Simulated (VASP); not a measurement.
# How long does r²SCAN take for CdSe?

The system is a crystal of composition CdSe. A run at the r²SCAN+rVV10 level (4 atoms, 5×5×3 k mesh) finished in 14 min in VASP, with 1 MPI rank on an AMD EPYC 9R45 (Zen 5).

Cell: 4 atoms, space group P4_2/mmc, edges of 4.094, 4.094 and 7.356 Å, angles of 90°, 30.83 Å³ per atom. Single points with forces and stress, run with VASP 6.6.1. Settings: plane waves to 520 eV with PAW (Cd, Se). Each run used 1 MPI rank on an AMD EPYC 9R45 (Zen 5).
- PBE (12×12×6 mesh; no spin polarisation; also fields on a grid): 2.5 min; no gap, pressure 0.2 GPa
- r²SCAN+rVV10 (5×5×3 mesh; noncollinear spin; also populations and field gradients): 14 min; no gap, pressure −1.8 GPa

No ratio is drawn from the two times, since the runs differ in settings.

The r²SCAN+rVV10 run was launched with `mpirun -np 1 vasp_ncl > vasp.out`.

Times are wall-clock times, each measured once on a host shared with other jobs, which makes it rough. Results belong to these settings; their convergence is not shown here.
